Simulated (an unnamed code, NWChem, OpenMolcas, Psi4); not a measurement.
# SnSiH6O at 14 levels of theory: results, times and hardware

SnSiH6O (SMILES [SiH3][O][SnH3]) has 9 atoms, and is taken here as neutral and with spin multiplicity 3, which need not be its ground state. A run at the CCSD(T)/def2-SVP level (88 basis functions) took 76 s in the unnamed code, on 1 thread of an Intel Xeon 6975P-C (Granite Rapids).

Neighbour distances: Sn–O 1.96 Å, Si–O 1.63 Å, Sn–H 1.70 Å, Si–H 1.49 Å. Single points, computed with the unnamed code. Settings: def2-SVP (88 functions); unrestricted; core potential. Each one ran with 1 thread of an Intel Xeon 6975P-C (Granite Rapids).

| Method | Energy (hartree) | Correlation energy (hartree) | Wall time | Notes |
| --- | --- | --- | --- | --- |
| PBE | −582.02038 | – | 14 s |  |
| revPBE | −582.22464 | – | 15 s |  |
| r²SCAN | −582.27648 | – | 29 s |  |
| HF | −580.27685 | – | 13 s |  |
| B3LYP | −582.35761 | – | 19 s |  |
| HSE06 | −582.04059 | – | 20 s |  |
| ωB97M-V | −582.12787 | – | 2.1 min |  |
| PBE-QIDH | −581.63641 | – | 21 s | 10 frozen orbitals |
| MP2 | −580.65063 | −0.37378 | 9.6 s | 10 frozen orbitals |
| RPA@PBE | −580.95343 | −0.76757 | 27 s | 10 frozen orbitals |
| CCSD(T) | −580.72567 | −0.44882 | 76 s | 10 frozen orbitals |

No ratio to PBE is drawn for the higher levels, because of different settings or searches for a lower state. MP2 gives 83 % of the correlation energy of CCSD(T).

The geometry is the same as above. Single points, run with Psi4 1.11. Settings: def2-SVP (88 functions); unrestricted; core potential.

| Method | Energy (hartree) | Correlation energy (hartree) | Dipole (D) | Notes |
| --- | --- | --- | --- | --- |
| SVWN5 | −580.18954 | – | 1.41 |  |
| r²SCAN | −582.27659 | – | 1.56 |  |
| ωB97M-V | −582.12788 | – | 2.07 |  |
| DSD-PBEP86 | −581.33341 | – | – | 10 frozen orbitals; density fitting for correlation |
| MP2 | −580.64110 | −0.41232 | – | 10 frozen orbitals |

The geometry is the same as above. Single points, computed with OpenMolcas 26.06. Settings: def2-SVP (88 functions); unrestricted; core potential. Each one ran with 1 thread of an Intel Xeon Platinum 8259CL (Cascade Lake).

| Method | Energy (hartree) | Dipole (D) |
| --- | --- | --- |
| PBE | −582.02039 | 1.34 |
| r²SCAN | −582.27642 | 1.56 |
| HF | −580.27685 | 3.23 |
| PBE0 | −582.05214 | 1.60 |

The geometry is the same as above. Single points, run with NWChem 7.3.0. Settings: def2-SVP (88 functions); unrestricted; core potential.

| Method | Energy (hartree) | Correlation energy (hartree) | Dipole (D) | Notes |
| --- | --- | --- | --- | --- |
| SVWN5 | −580.18954 | – | – |  |
| HF | −580.27685 | – | – |  |
| B3LYP | −582.35761 | – | 1.54 |  |
| MP2 | −580.65063 | −0.37378 | – | 10 frozen orbitals |

The CCSD(T) run was launched with `dft run job.yaml --threads 1 --pin off --max-ram 3480MiB --events-out events.jsonl --progress --plain --runs-dir runs`.

Each time is the wall time of a single run on a host shared with other jobs, which makes it rough. The unnamed code was a development build of December 2026, and later builds may differ in speed. Unless noted, its times include a search for a lower state from other starts. Results belong to these settings; their convergence is not shown here.
